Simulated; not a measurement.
# How long does r²SCAN take for BiSeBr?

The system is a crystal of composition BiSeBr. A relaxation of cell and atoms at the r²SCAN+rVV10 level (6 atoms, 6×6×6 k mesh) took 2.6 min, on 2 threads of an Arm Neoverse V2.

Starting cell: 6 atoms, space group R-3m, edges of 13.347 Å, angles of 17.7°, 32.10 Å³ per atom. Relaxation of cell and atoms, computed with an electronic-structure code. Settings: plane waves to 500 eV with PAW; a 6×6×6 k mesh; no spin polarisation. r²SCAN+rVV10 took 2.6 min on 2 threads of an Arm Neoverse V2. Result: relaxed volume 31.94 Å³/atom, gap 1.33 eV.

Starting cell: 6 atoms, space group P1, edges of 13.339, 13.361 and 13.436 Å, angles of 17.7°, 17.6° and 17.3°, 31.57 Å³ per atom. Relaxation of cell and atoms, computed with an electronic-structure code. Further output: fields on a grid. Settings: plane waves to 420 eV with PAW; a 6×6×6 k mesh; no spin polarisation. PBEsol took 5.4 min on 2 threads of an Arm Neoverse V2. Result: relaxed volume 32.20 Å³/atom, gap 0.98 eV.

The r²SCAN+rVV10 run was launched with `dft run input.yaml --threads 2 --pin off --max-ram 2211MiB --backend cpu --events-out ev --progress --plain --runs-dir out`.

Times are wall-clock times, each measured once on a host shared with other jobs, which makes it rough. The program was a development build of December 2026, and later builds may differ in speed. Gaps are read on the k mesh, which can miss the band edges. Results belong to these settings; their convergence is not shown here.
